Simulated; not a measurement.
C3H7GaO at 11 levels of theory: results, times and hardware

C3H7GaO has 12 atoms, and is taken here as neutral and with spin multiplicity 1. A run at the CCSD(T)/def2-TZVPP level (270 basis functions) took 2.3 min, on 4 threads of an Intel Xeon Platinum 8488C (Sapphire Rapids).

Neighbour distances include: Ga–O 2.27 Å, Ga–C 1.97 Å, C–O 1.45 to 1.50 Å, C–C 1.53 Å. Single points, computed with an electronic-structure code. Hardware for each run: 4 threads of an Intel Xeon Platinum 8488C (Sapphire Rapids).

Method     Basis                       Energy (hartree)  Correlation energy (hartree)  HOMO–LUMO gap (eV)  Dipole (D)  Wall time  Notes
LDA        def2-TZVPP (270 functions)  −2113.93344       –                             3.79                –           1.0 s
BLYP-D4    def2-TZVPP (270 functions)  −2118.62036       –                             3.89                –           1.6 s
B97M-V     def2-TZVPP (270 functions)  −2118.22551       –                             4.30                –           5.5 s
r²SCAN-D4  def2-TZVPP (270 functions)  −2118.49112       –                             4.43                2.28        3.0 s      also forces
BHLYP-D4   def2-TZVPP (270 functions)  −2118.47688       –                             7.90                –           2.4 s
HSE06-D4   def2-TZVPP (270 functions)  −2118.12711       –                             5.19                –           2.7 s
PBE0-D4    def2-TZVPP (270 functions)  −2118.13899       –                             5.96                –           2.3 s
B2PLYP     def2-TZVPP (270 functions)  −2118.08178       –                             –                   –           4.6 s      13 frozen orbitals
MP2        def2-QZVPP (527 functions)  −2117.10894       −1.27600                      –                   –           23 s       13 frozen orbitals
RPA@PBE    def2-TZVPP (270 functions)  −2117.28505       −1.57725                      –                   –           4.2 s      13 frozen orbitals
CCSD(T)    def2-TZVPP (270 functions)  −2116.83450       −1.05068                      –                   –           2.3 min    13 frozen orbitals

On like hardware and at like settings, B2PLYP/def2-TZVPP took about 4.6 times as long as LDA/def2-TZVPP, RPA@PBE/def2-TZVPP about 4.2 times and CCSD(T)/def2-TZVPP about 140 times. No ratio to LDA/def2-TZVPP is drawn for r²SCAN-D4/def2-TZVPP or MP2/def2-QZVPP, since the runs differ in settings.

The CCSD(T)/def2-TZVPP run was launched with:
    dft run in.yaml --threads 4 --pin off --events-out ev --progress --plain --max-ram 10444MiB

Times are wall-clock times, each measured once on a host shared with other jobs, which makes it rough. The program was a development build of December 2026, and later builds may differ in speed. Unless noted, its times include a search for a lower state from other starts. Results belong to these settings; their convergence is not shown here.
